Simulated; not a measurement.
# C3H7B2F at 8 levels of theory: results, times and hardware

C3H7B2F (SMILES BBC(F)C=C) has 13 atoms, and is taken here as neutral and with spin multiplicity 1. A run at the CCSD(T)/def2-TZVPP level (284 basis functions) needed 87 s, on 4 threads of an AMD EPYC 9R45 (Zen 5). Every run below took under five minutes.

Neighbour distances include: C–F 1.39 Å, C–C 1.33 to 1.50 Å, B–C 1.57 Å, B–B 1.65 Å. Single points, computed with an electronic-structure code. Each run used 4 threads of an AMD EPYC 9R45 (Zen 5).

| Method | Basis | Energy (hartree) | Correlation energy (hartree) | HOMO–LUMO gap (eV) | Dipole (D) | Wall time | Notes |
| --- | --- | --- | --- | --- | --- | --- | --- |
| PBE-D4 | def2-TZVPP (284 functions) | −267.74836 | – | 3.78 | 1.96 | 1.4 s | also forces |
| r²SCAN-D4 | def2-TZVPP (284 functions) | −267.93796 | – | 4.33 | 1.97 | 1.9 s | also forces |
| B3LYP-D4 | def2-TZVPP (284 functions) | −268.12245 | – | 5.56 | 2.01 | 2.4 s | also forces |
| PBE0-D4 | def2-TZVPP (284 functions) | −267.77794 | – | 5.97 | – | 1.4 s |  |
| ωB97X-V | def2-TZVPP (284 functions) | −268.01078 | – | 10.47 | – | 3.1 s |  |
| B2PLYP | def2-TZVPP (284 functions) | −267.86942 | – | – | – | 2.9 s | 6 frozen orbitals |
| MP2 | def2-QZVPP (552 functions) | −267.52191 | −1.00079 | – | – | 13 s | 6 frozen orbitals |
| CCSD(T) | def2-TZVPP (284 functions) | −267.53347 | −1.02410 | – | – | 87 s | 6 frozen orbitals |

With matching settings and hardware, r²SCAN-D4/def2-TZVPP took about 1.4 times as long as PBE-D4/def2-TZVPP, and B3LYP-D4/def2-TZVPP about 1.7 times. No ratio to PBE-D4/def2-TZVPP is drawn for the other higher levels, since the runs differ in settings.

The CCSD(T)/def2-TZVPP run was launched with `dft run in.yaml --threads 4 --pin off --events-out ev --progress --plain --max-ram 10444MiB`.

Each time is the wall time of a single run on a shared host, where other jobs can slow it. The times of the program are those of a development build of December 2026. Unless noted, its times include a search for a lower state from other starts. The results hold for the settings shown, and need not be converged.
